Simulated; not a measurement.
# What r²SCAN and CCSD(T) cost for NaSiH2SF

NaSiH2SF has 6 atoms, and is taken here as neutral and with spin multiplicity 1. A run at the CCSD(T)/def2-TZVP level (149 basis functions) took 55 s, on 1 thread of an Arm Neoverse V1.

Neighbour distances include: Si–S 2.05 Å, Na–S 2.62 Å, Na–Si 3.01 Å, Si–F 1.72 Å. Single points, run with an electronic-structure code. Each one ran with 1 thread of an Arm Neoverse V1.

| Method | Basis | Energy (hartree) | Correlation energy (hartree) | HOMO–LUMO gap (eV) | Dipole (D) | Wall time | Notes |
| --- | --- | --- | --- | --- | --- | --- | --- |
| PBE0 | def2-TZVPD (182 functions) | −950.78517 | – | 4.61 | 6.94 | 11 s | also forces |
| CCSD(T) | def2-TZVP (149 functions) | −949.91507 | −0.76932 | – | – | 55 s | 12 frozen orbitals |

No cost ratio is given, since the runs differ in settings.

Another geometry was used too. Neighbour distances include: Si–S 2.05 Å, Na–S 2.59 Å, Na–Si 2.99 Å, Si–F 1.69 Å. Single point, computed with an electronic-structure code. Settings: def2-SVP (75 functions); no search from other starts. r²SCAN-D4 took 3.0 s on 1 thread of an Arm Neoverse V1. Result: energy −950.69433 hartree.

The CCSD(T)/def2-TZVP run was launched with `dft run input.yaml --threads 1 --pin off --max-ram 2610MiB --events-out events.jsonl --progress --plain --runs-dir runs`.

Times are wall-clock times, each measured once on a host shared with other jobs, which makes it rough. The times of the program are those of a development build of December 2026. Unless noted, its times include a search for a lower state from other starts. The results hold for the settings shown, and need not be converged.
